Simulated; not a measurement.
Timings for CH4AlO: r²SCAN, CCSD(T) and more

CH4AlO (SMILES [CH][O][AlH3-]) has 7 atoms, and is taken here with a charge of −1 and with spin multiplicity 1. A run at the CCSD(T)/def2-SVPD level (99 basis functions) needed 5.7 s, on 1 thread of an Arm Neoverse V2. Every run below took under ten seconds.

Neighbour distances: Al–O 1.88 Å, C–O 1.27 Å, Al–H 1.63 Å, C–H 1.15 Å. Single points, run with an electronic-structure code. Each run used 1 thread of an Arm Neoverse V2.

Method   Basis                        Energy (hartree)  Correlation energy (hartree)  Wall time  Notes
MP2      def2-TZVPPD (193 functions)  −357.49845        −0.49389                      3.6 s      7 frozen orbitals
CCSD(T)  def2-SVPD (99 functions)     −357.25550        −0.46637                      5.7 s      7 frozen orbitals

No cost ratio is given, since the runs differ in settings.

Another geometry was used too. Neighbour distances: Al–O 1.73 Å, C–O 1.27 Å, Al–H 1.60 to 1.62 Å, C–H 1.15 Å. Single point, run with an electronic-structure code. Settings: def2-SVPD (99 functions); no search from other starts. r²SCAN-D4 took 1.7 s on 1 thread of an Arm Neoverse V2. Result: energy −357.88385 hartree.

The CCSD(T)/def2-SVPD run was launched with:
    dft run input.yaml --threads 1 --pin off --max-ram 2610MiB --events-out events.jsonl --progress --plain --runs-dir runs

Times are wall-clock times, each measured once on a host shared with other jobs, which makes it rough. The times of the program are those of a development build of December 2026. Unless noted, its times include a search for a lower state from other starts. Results belong to these settings; their convergence is not shown here.
